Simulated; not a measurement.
# What HF and r²SCAN cost for C4H4BrClO

C4H4BrClO (SMILES C=C(Br)OC=CCl) has 11 atoms, and is taken here as neutral and with spin multiplicity 1. A run at the r²SCAN-D4/def2-SVP level (140 basis functions) finished in 2.0 s, on 4 threads of an Arm Neoverse V1. Every run below took under ten seconds.

Neighbour distances include: C–Br 1.92 Å, C–Cl 1.71 Å, C–O 1.34 to 1.36 Å, C–C 1.32 to 1.33 Å. Single points, computed with an electronic-structure code. Each run used 4 threads of an Arm Neoverse V1.

| Method | Basis | Energy (hartree) | Wall time | Notes |
| --- | --- | --- | --- | --- |
| r²SCAN-D4 | def2-SVP (140 functions) | −3263.55151 | 2.0 s | no search from other starts |
| HF | STO-3G (56 functions) | −3224.94441 | 0.24 s |  |

No cost ratio is given, since the runs differ in settings.

The r²SCAN-D4/def2-SVP run was launched with `dft run input.yaml --threads 4 --pin off --max-ram 7830MiB --events-out events.jsonl --progress --plain --runs-dir runs`.

Times are wall-clock times, each measured once on a shared host, where other jobs can slow it. The program was a development build of December 2026, and later builds may differ in speed. Unless noted, its times include a search for a lower state from other starts. The results hold for the settings shown, and need not be converged.
